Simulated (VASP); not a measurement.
# Na2TiSi4H4O13: results and run times by method

The system is a periodic cell of composition Na2TiSi4H4O13. A run at the r²SCAN level (48 atoms, 3×3×2 k mesh) took 5.0 min in VASP, on one NVIDIA H100 GPU and 4 MPI ranks on an AMD EPYC 7R13 (Zen 3).

Cell: 48 atoms, space group P42_12, edges of 7.430, 7.430 and 10.866 Å, angles of 90°, 12.50 Å³ per atom. Single points with forces, stress and field gradients, computed with VASP 6.6.1. Settings: a 3×3×2 k mesh; no spin polarisation.

| Method | Basis | Gap (eV) | Pressure (GPa) | Largest force (eV/Å) | Wall time | Hardware |
| --- | --- | --- | --- | --- | --- | --- |
| PBE | PAW (H, Na_pv, O, Si, Ti_sv), 520 eV | 4.16 | −0.1 | 0.306 | 2.9 min | 1 × NVIDIA H100 + 1 MPI rank, AMD EPYC 7R13 (Zen 3) |
| r²SCAN | PAW (H, Na_pv, O, Si, Ti_sv), 580 eV | 4.64 | −4.3 | 0.597 | 5.0 min | 1 × NVIDIA H100 + 4 MPI ranks, AMD EPYC 7R13 (Zen 3) |

No ratio is drawn from the two times, since the runs differ in hardware and settings. The time of r²SCAN includes a first step with PBE, which took 2.4 min. A busy host probably lengthened the runs of PBE and r²SCAN.

Each step of the r²SCAN run was launched with `mpirun -np 4 vasp_std > vasp.out`.

Times are wall-clock times, each measured once on a shared host, where other jobs can slow it. Other jobs may have used the GPU too. Gaps are read on the k mesh, which can miss the band edges. Results belong to these settings; their convergence is not shown here.
